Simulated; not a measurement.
# How long does r²SCAN take for C2H3AlP?

C2H3AlP (SMILES [AlH2][C]#C[PH-]) has 7 atoms, and is taken here with a charge of −1 and with spin multiplicity 1. A run at the r²SCAN-D4/def2-SVPD level (112 basis functions) needed 3.6 s, on 2 threads of an Intel Xeon at 2.5 GHz (Skylake/Cascade Lake). Every run below took under ten seconds.

Neighbour distances include: C–P 1.71 Å, Al–C 1.88 Å, C–C 1.24 Å, P–H 1.39 Å. Single points, run with an electronic-structure code. Hardware for each run: 2 threads of an Intel Xeon at 2.5 GHz (Skylake/Cascade Lake).
- r²SCAN-D4 (def2-SVPD, 112 functions; no search from other starts): 3.6 s; energy −661.42337 hartree, HOMO–LUMO gap 1.01 eV
- HF (STO-3G, 31 functions): 0.37 s; energy −652.20744 hartree

No ratio is drawn from the two times, since the runs differ in settings. The highest filled level lies above zero in at least one run, where the extra charge is then held only by the finite basis.

The r²SCAN-D4/def2-SVPD run was launched with `dft run input.yaml --threads 2 --pin off --max-ram 4350MiB --events-out events.jsonl --progress --plain --runs-dir runs`.

Times are wall-clock times, each measured once on a host shared with other jobs, which makes it rough. The program was a development build of December 2026, and later builds may differ in speed. Unless noted, its times include a search for a lower state from other starts. The results hold for the settings shown, and need not be converged.
